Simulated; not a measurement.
# How long does CCSD(T) take for CuI2?

CuI2 has 3 atoms, and is taken here with a charge of −1 and with spin multiplicity 1. A run at the CCSD(T)/def2-TZVPPD level (185 basis functions) finished in 26 s, on 4 threads of an Intel Xeon Platinum 8559C (Emerald Rapids), building on an earlier run. Every run below took under a minute.

Neighbour distances: Cu–I 2.43 Å. Single points, computed with an electronic-structure code. Settings: no search from other starts. Each run used 4 threads of an Intel Xeon Platinum 8559C (Emerald Rapids).

| Method | Basis | Energy (hartree) | Correlation energy (hartree) | HOMO–LUMO gap (eV) | Wall time | Notes |
| --- | --- | --- | --- | --- | --- | --- |
| BLYP-D4 | def2-TZVPD (166 functions) | −2236.16615 | – | 3.50 | 1.1 s | core potential; started from an earlier run |
| PBE-D4 | def2-TZVPD (166 functions) | −2235.91069 | – | 3.62 | 1.1 s | core potential; started from an earlier run |
| B97M-V | def2-TZVPD (166 functions) | −2235.79977 | – | 3.95 | 3.9 s | core potential; started from an earlier run |
| r²SCAN-D4 | def2-TZVPD (166 functions) | −2236.39674 | – | 4.18 | 2.1 s | core potential; started from an earlier run |
| HF | STO-3G (72 functions) | −15321.62660 | – | 6.49 | 0.86 s |  |
| B3LYP-D4 | def2-TZVPD (166 functions) | −2236.42230 | – | 5.05 | 1.9 s | core potential; started from an earlier run |
| ωB97M-V | def2-TZVPD (166 functions) | −2236.05186 | – | 7.90 | 4.9 s | core potential; started from an earlier run |
| ωB97X-V | def2-TZVPD (166 functions) | −2235.98912 | – | 8.50 | 4.3 s | core potential; started from an earlier run |
| MP2 | def2-TZVPD (166 functions) | −2233.91577 | −1.44109 | – | 2.2 s | 17 frozen orbitals; core potential; started from an earlier run |
| RPA@PBE | def2-TZVPD (166 functions) | −2234.17209 | −1.76336 | – | 3.2 s | 17 frozen orbitals; core potential; started from an earlier run |
| CCSD(T) | def2-TZVPPD (185 functions) | −2233.90905 | −1.43355 | – | 26 s | 17 frozen orbitals; core potential; started from an earlier run |

No ratio to PBE-D4/def2-TZVPD is drawn for the higher levels, because of different settings or a start from an earlier run. The highest filled level lies above zero in at least one run, where the extra charge is then held only by the finite basis.

The CCSD(T)/def2-TZVPPD run was launched with `dft run in.yaml --threads 4 --pin off --events-out ev --progress --plain --max-ram 3916MiB`.

Each time is the wall time of a single run on a host shared with other jobs, which makes it rough. The program was a development build of December 2026, and later builds may differ in speed. Results belong to these settings; their convergence is not shown here.
